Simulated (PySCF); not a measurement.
CH3Cl3Ge: results and run times by method

CH3Cl3Ge (SMILES Cl[C](Cl)(Cl)[GeH3]) has 8 atoms, and is taken here as neutral and with spin multiplicity 1. A TDDFT calculation at the PBE0/def2-SVPD level (163 basis functions) took 25 s in PySCF, on 1 thread of an Arm Neoverse V1. Every run below took under a minute.

Neighbour distances: Ge–C 1.99 Å, C–Cl 1.77 Å, Ge–H 1.49 Å. TDDFT calculations with polarisability, computed with PySCF 2.14.0 (with in-house routines). Settings: density fitting. Hardware for each run: 1 thread of an Arm Neoverse V1.

Method  Basis                         Lowest singlet excitation (eV)  HOMO–LUMO gap (eV)  Wall time  Notes
OPBE    aug-pcSseg-1 (202 functions)  5.42                            5.23                27 s       3 singlets
PBE0    def2-SVPD (163 functions)     6.05                            7.51                25 s       6 singlets and 2 triplets

No ratio is drawn from the two times, since the runs differ in settings.

Times are wall-clock times, each measured once on a host shared with other jobs, which makes it rough. The results hold for the settings shown, and need not be converged.
